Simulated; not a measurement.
# C4H8BN: results and run times by method

C4H8BN (SMILES BC=C(N)C=C) has 14 atoms, and is taken here as neutral and with spin multiplicity 1. A run at the CCSD(T)/def2-SVP level (124 basis functions) needed 7.5 s, on 2 threads of an Intel Xeon 6975P-C (Granite Rapids).

Neighbour distances include: C–N 1.35 Å, C–C 1.34 to 1.47 Å, B–C 1.51 Å, N–H 1.01 Å. Single points, computed with an electronic-structure code. Each one ran with 2 threads of an Intel Xeon 6975P-C (Granite Rapids).

| Method | Basis | Energy (hartree) | Correlation energy (hartree) | Wall time | Notes |
| --- | --- | --- | --- | --- | --- |
| MP2 | def2-TZVPP (298 functions) | −236.26510 | −0.95706 | 6.3 s | 6 frozen orbitals |
| CCSD(T) | def2-SVP (124 functions) | −235.91987 | −0.87391 | 7.5 s | 6 frozen orbitals |

No cost ratio is given, since the runs differ in settings.

Another geometry was used too. Neighbour distances include: C–N 1.37 Å, C–C 1.33 to 1.46 Å, B–C 1.51 Å, N–H 1.00 to 1.01 Å. Single point, run with an electronic-structure code. Settings: def2-SVP (124 functions); no search from other starts. r²SCAN-D4 took 1.1 s on 2 threads of an Intel Xeon 6975P-C (Granite Rapids). Result: energy −236.47316 hartree, HOMO–LUMO gap 3.32 eV.

The CCSD(T)/def2-SVP run was launched with `dft run input.yaml --threads 2 --pin off --max-ram 5220MiB --events-out events.jsonl --progress --plain --runs-dir runs`.

Times are wall-clock times, each measured once on a host shared with other jobs, which makes it rough. The times of the program are those of a development build of December 2026. Unless noted, its times include a search for a lower state from other starts. The results hold for the settings shown, and need not be converged.
